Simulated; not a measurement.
# C5H11BO at 3 levels of theory: results, times and hardware

C5H11BO (SMILES BC1CCCC1O) has 18 atoms, and is taken here as neutral and with spin multiplicity 1. A run at the CCSD(T)/def2-SVP level (153 basis functions) took 1.7 min, on 2 threads of an Intel Xeon at 2.5 GHz (Skylake/Cascade Lake). Every run below took under five minutes.

Neighbour distances include: C–O 1.41 Å, C–C 1.53 to 1.55 Å, B–C 1.55 Å, O–H 0.96 Å. Single points, computed with an electronic-structure code. Hardware for each run: 2 threads of an Intel Xeon at 2.5 GHz (Skylake/Cascade Lake).

| Method | Basis | Energy (hartree) | Correlation energy (hartree) | Wall time | Notes |
| --- | --- | --- | --- | --- | --- |
| MP2 | def2-TZVPP (371 functions) | −296.56850 | −1.19471 | 40 s | 7 frozen orbitals |
| CCSD(T) | def2-SVP (153 functions) | −296.12180 | −1.07753 | 1.7 min | 7 frozen orbitals |

No ratio is drawn from the two times, since the runs differ in settings.

Another geometry was used too. Neighbour distances include: C–O 1.42 Å, C–C 1.52 to 1.55 Å, B–C 1.56 Å, O–H 0.96 Å. Single point, run with an electronic-structure code. Settings: def2-SVP (153 functions); no search from other starts. r²SCAN-D4 took 6.9 s on 2 threads of an Intel Xeon at 2.5 GHz (Skylake/Cascade Lake). Result: energy −296.79262 hartree, HOMO–LUMO gap 4.38 eV.

The CCSD(T)/def2-SVP run was launched with `dft run input.yaml --threads 2 --pin off --max-ram 5220MiB --events-out events.jsonl --progress --plain --runs-dir runs`.

Times are wall-clock times, each measured once on a shared host, where other jobs can slow it. The program was a development build of December 2026, and later builds may differ in speed. Unless noted, its times include a search for a lower state from other starts. Results belong to these settings; their convergence is not shown here.
